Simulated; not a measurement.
# How long does CCSD(T) take for C2H7BFNO?

C2H7BFNO (SMILES NBOCCF) has 13 atoms, and is taken here as neutral and with spin multiplicity 1. A run at the CCSD(T)/def2-TZVPP level (284 basis functions) needed 4.7 min, on 4 threads of an Arm Neoverse V2. Every run below took under five minutes.

Neighbour distances include: C–F 1.38 Å, C–O 1.40 Å, B–O 1.37 Å, B–N 1.40 Å. Single points, computed with an electronic-structure code. Hardware for each run: 4 threads of an Arm Neoverse V2.

| Method | Basis | Energy (hartree) | Correlation energy (hartree) | HOMO–LUMO gap (eV) | Dipole (D) | Wall time | Notes |
| --- | --- | --- | --- | --- | --- | --- | --- |
| PBE-D4 | def2-TZVPP (284 functions) | −334.92780 | – | 6.47 | 1.35 | 2.4 s | also forces |
| r²SCAN-D4 | def2-TZVPP (284 functions) | −335.14100 | – | 7.19 | 1.38 | 4.2 s | also forces |
| B3LYP-D4 | def2-TZVPP (284 functions) | −335.34085 | – | 8.24 | 1.39 | 3.9 s | also forces |
| PBE0-D4 | def2-TZVPP (284 functions) | −334.94915 | – | 8.83 | – | 2.5 s |  |
| ωB97X-V | def2-TZVPP (284 functions) | −335.21153 | – | 13.09 | – | 7.0 s |  |
| B2PLYP | def2-TZVPP (284 functions) | −335.07189 | – | – | – | 5.0 s | 6 frozen orbitals |
| MP2 | def2-QZVPP (552 functions) | −334.71249 | −1.22294 | – | – | 24 s | 6 frozen orbitals |
| CCSD(T) | def2-TZVPP (284 functions) | −334.68978 | −1.21592 | – | – | 4.7 min | 6 frozen orbitals |

On like hardware and at like settings, r²SCAN-D4/def2-TZVPP took about 1.8 times as long as PBE-D4/def2-TZVPP, and B3LYP-D4/def2-TZVPP about 1.7 times. No ratio to PBE-D4/def2-TZVPP is drawn for the other higher levels, since the runs differ in settings.

The CCSD(T)/def2-TZVPP run was launched with `dft run in.yaml --threads 4 --pin off --events-out ev --progress --plain --max-ram 10444MiB`.

Each time is the wall time of a single run on a shared host, where other jobs can slow it. The program was a development build of December 2026, and later builds may differ in speed. Unless noted, its times include a search for a lower state from other starts. The results hold for the settings shown, and need not be converged.
